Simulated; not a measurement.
# GeSi2H3F: results and run times by method

GeSi2H3F (SMILES F[SiH2][GeH]=[Si]) has 7 atoms, and is taken here as neutral and with spin multiplicity 1. A run at the r²SCAN-D4/def2-SVP level (97 basis functions) took 1.9 s, on 1 thread of an Intel Xeon Platinum 8488C (Sapphire Rapids). Every run below took under ten seconds.

Neighbour distances: Ge–Si 2.36 to 2.42 Å, Si–F 1.63 Å, Ge–H 1.64 Å, Si–H 1.46 to 1.47 Å. Single points, computed with an electronic-structure code. Each one ran with 1 thread of an Intel Xeon Platinum 8488C (Sapphire Rapids).
- r²SCAN-D4 (def2-SVP, 97 functions; no search from other starts): 1.9 s; energy −2756.97020 hartree, HOMO–LUMO gap 1.44 eV
- HF (STO-3G, 44 functions): 0.43 s; energy −2722.61907 hartree

No ratio is drawn from the two times, since the runs differ in settings.

The r²SCAN-D4/def2-SVP run was launched with `dft run input.yaml --threads 1 --pin off --max-ram 2610MiB --events-out events.jsonl --progress --plain --runs-dir runs`.

Times are wall-clock times, each measured once on a shared host, where other jobs can slow it. The times of the program are those of a development build of December 2026. Unless noted, its times include a search for a lower state from other starts. Results belong to these settings; their convergence is not shown here.
